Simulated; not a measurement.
# The cost of calculations on AlSi2H3

AlSi2H3 has 6 atoms, and is taken here with a charge of +1 and with spin multiplicity 2. A run at the CCSD(T)/def2-SVP level (69 basis functions) needed 4.8 s, on 1 thread of an Arm Neoverse V1.

Neighbour distances: Si–Si 2.26 Å, Al–Si 2.41 to 2.56 Å, Si–H 1.50 to 1.63 Å, Al–H 1.58 to 1.87 Å. Single points, run with an electronic-structure code. Settings: unrestricted. Each one ran with 1 thread of an Arm Neoverse V1.
- MP2 (def2-TZVPP, 168 functions; 15 frozen orbitals): 13 s; energy −821.47948 hartree, correlation energy −0.26344 hartree
- CCSD(T) (def2-SVP, 69 functions; 15 frozen orbitals): 4.8 s; energy −821.20471 hartree, correlation energy −0.27938 hartree

No ratio is drawn from the two times, since the runs differ in settings. ⟨S²⟩ of the unrestricted determinant reaches 1.02, against 0.75 for a pure spin state. The T1 diagnostic reaches 0.054, so coupled cluster is less dependable here than usual.

The CCSD(T)/def2-SVP run was launched with `dft run input.yaml --threads 1 --pin off --max-ram 2610MiB --events-out events.jsonl --progress --plain --runs-dir runs`.

Each time is the wall time of a single run on a host shared with other jobs, which makes it rough. The times of the program are those of a development build of December 2026. Unless noted, its times include a search for a lower state from other starts. Results belong to these settings; their convergence is not shown here.
